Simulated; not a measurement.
# The cost of calculations on CH8ClPSi2

CH8ClPSi2 (SMILES C[Si]([SiH3])(P)Cl) has 13 atoms, and is taken here as neutral and with spin multiplicity 1. A run at the MP2/def2-TZVPP level (311 basis functions) finished in 18 s, on 2 threads of an Intel Xeon at 2.7 GHz. Every run below took under a minute.

Neighbour distances include: Si–Cl 2.10 Å, Si–P 2.28 Å, Si–Si 2.35 Å, Si–C 1.88 Å. Single points, run with an electronic-structure code. Each one ran with 2 threads of an Intel Xeon at 2.7 GHz.
- MP2 (def2-TZVPP, 311 functions; 21 frozen orbitals): 18 s; energy −1421.53199 hartree, correlation energy −0.77406 hartree
- CCSD(T) (def2-SVP, 126 functions; 21 frozen orbitals): 17 s; energy −1420.92800 hartree, correlation energy −0.69884 hartree

No ratio is drawn from the two times, since the runs differ in settings.

Another geometry was used too. Neighbour distances include: Si–Cl 2.06 Å, Si–P 2.26 Å, Si–Si 2.35 Å, Si–C 1.91 Å. Single point, run with an electronic-structure code. Settings: pcseg-3 (580 functions). PBE0 took 16 s on 4 threads of an Arm Neoverse V2. Result: energy −1423.04903 hartree, HOMO–LUMO gap 6.91 eV.

Neighbour distances include: Si–Cl 2.06 Å, Si–P 2.26 Å, Si–Si 2.35 Å, Si–C 1.91 Å. Single point, computed with an electronic-structure code. Settings: def2-SVP (126 functions); no search from other starts. r²SCAN-D4 took 3.3 s on 2 threads of an Intel Xeon at 2.7 GHz. Result: energy −1422.92274 hartree.

The MP2/def2-TZVPP run was launched with `dft run input.yaml --threads 2 --pin off --max-ram 4350MiB --events-out events.jsonl --progress --plain --runs-dir runs`.

Each time is the wall time of a single run on a shared host, where other jobs can slow it. The program was a development build of December 2026, and later builds may differ in speed. Unless noted, its times include a search for a lower state from other starts. The results hold for the settings shown, and need not be converged.
